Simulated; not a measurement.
# The cost of calculations on ZnSi2H6O

ZnSi2H6O (SMILES O[SiH2][Zn][SiH3]) has 10 atoms, and is taken here as neutral and with spin multiplicity 1. A run at the CCSD(T)/def2-TZVPP level (263 basis functions) finished in 88 s, on 4 threads of an Intel Xeon Platinum 8375C (Ice Lake). Every run below took under five minutes.

Neighbour distances: Zn–Si 2.40 to 2.42 Å, Si–O 1.67 Å, Si–H 1.49 to 1.50 Å, O–H 0.96 Å. Single points, computed with an electronic-structure code. Each one ran with 4 threads of an Intel Xeon Platinum 8375C (Ice Lake).

| Method | Basis | Energy (hartree) | Correlation energy (hartree) | HOMO–LUMO gap (eV) | Dipole (D) | Wall time | Notes |
| --- | --- | --- | --- | --- | --- | --- | --- |
| PBE-D4 | def2-TZVPP (263 functions) | −2436.64648 | – | 3.18 | 1.11 | 2.1 s | also forces |
| r²SCAN-D4 | def2-TZVPP (263 functions) | −2437.19028 | – | 3.61 | 1.14 | 3.7 s | also forces |
| B3LYP-D4 | def2-TZVPP (263 functions) | −2437.40894 | – | 4.49 | 1.14 | 5.0 s | also forces |
| PBE0-D4 | def2-TZVPP (263 functions) | −2436.72368 | – | 4.90 | – | 3.4 s |  |
| ωB97X-V | def2-TZVPP (263 functions) | −2437.00804 | – | 8.83 | – | 7.0 s |  |
| B2PLYP | def2-TZVPP (263 functions) | −2436.71903 | – | – | – | 4.5 s | 20 frozen orbitals |
| MP2 | def2-QZVPP (477 functions) | −2435.24901 | −1.07714 | – | – | 18 s | 20 frozen orbitals |
| CCSD(T) | def2-TZVPP (263 functions) | −2435.14242 | −1.03331 | – | – | 88 s | 20 frozen orbitals |

With matching settings and hardware, r²SCAN-D4/def2-TZVPP took about 1.8 times as long as PBE-D4/def2-TZVPP, and B3LYP-D4/def2-TZVPP about 2.4 times. No ratio to PBE-D4/def2-TZVPP is drawn for the other higher levels, since the runs differ in settings.

The CCSD(T)/def2-TZVPP run was launched with `dft run in.yaml --threads 4 --pin off --events-out ev --progress --plain --max-ram 10444MiB`.

Each time is the wall time of a single run on a shared host, where other jobs can slow it. The times of the program are those of a development build of December 2026. Unless noted, its times include a search for a lower state from other starts. Results belong to these settings; their convergence is not shown here.
